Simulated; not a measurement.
# How long does CCSD(T) take for C4HO?

C4HO (SMILES [CH+]=C=C=C=O) has 6 atoms, and is taken here with a charge of +1 and with spin multiplicity 3, which need not be its ground state. A run at the CCSD(T)/def2-TZVP level (161 basis functions) took 31 s, on 2 threads of an Arm Neoverse V1. Every run below took under a minute.

Neighbour distances: C–O 1.16 Å, C–C 1.27 to 1.32 Å, C–H 1.09 Å. Single points, run with an electronic-structure code. Settings: unrestricted. Hardware for each run: 2 threads of an Arm Neoverse V1.

| Method | Basis | Energy (hartree) | Correlation energy (hartree) | Wall time | Notes |
| --- | --- | --- | --- | --- | --- |
| PBE0 | def2-TZVPD (196 functions) | −227.59023 | – | 7.5 s | also forces |
| CCSD(T) | def2-TZVP (161 functions) | −227.37648 | −0.79455 | 31 s | 5 frozen orbitals |

No ratio is drawn from the two times, since the runs differ in settings. ⟨S²⟩ of the unrestricted determinant reaches 2.49, against 2.00 for a pure spin state.

The CCSD(T)/def2-TZVP run was launched with `dft run input.yaml --threads 2 --pin off --max-ram 4350MiB --events-out events.jsonl --progress --plain --runs-dir runs`.

Times are wall-clock times, each measured once on a host shared with other jobs, which makes it rough. The times of the program are those of a development build of December 2026. Unless noted, its times include a search for a lower state from other starts. The results hold for the settings shown, and need not be converged.
